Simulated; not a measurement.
# How long does CCSD(T) take for C4H3BrCl2O?

C4H3BrCl2O (SMILES CC(=C=O)C(Cl)(Cl)Br) has 11 atoms, and is taken here as neutral and with spin multiplicity 1. A run at the CCSD(T)/def2-SVP level (153 basis functions) took 41 s, on 4 threads of an Arm Neoverse V2.

Neighbour distances include: C–Br 2.01 Å, C–Cl 1.80 to 1.81 Å, C–O 1.16 Å, C–C 1.33 to 1.52 Å. Single points, run with an electronic-structure code. Hardware for each run: 4 threads of an Arm Neoverse V2.

| Method | Basis | Energy (hartree) | Correlation energy (hartree) | Wall time | Notes |
| --- | --- | --- | --- | --- | --- |
| MP2 | def2-TZVPP (329 functions) | −3721.08036 | −1.53479 | 10 s | 24 frozen orbitals |
| CCSD(T) | def2-SVP (153 functions) | −3719.95446 | −1.30623 | 41 s | 24 frozen orbitals |

No cost ratio is given, since the runs differ in settings.

Another geometry was used too. Neighbour distances include: C–Br 2.01 Å, C–Cl 1.78 Å, C–O 1.16 Å, C–C 1.31 to 1.51 Å. Single point, computed with an electronic-structure code. Settings: def2-SVP (153 functions); no search from other starts. r²SCAN-D4 took 1.9 s on 4 threads of an Arm Neoverse V2. Result: energy −3723.00984 hartree.

The CCSD(T)/def2-SVP run was launched with `dft run input.yaml --threads 4 --pin off --max-ram 7830MiB --events-out events.jsonl --progress --plain --runs-dir runs`.

Each time is the wall time of a single run on a host shared with other jobs, which makes it rough. The program was a development build of December 2026, and later builds may differ in speed. Unless noted, its times include a search for a lower state from other starts. Results belong to these settings; their convergence is not shown here.
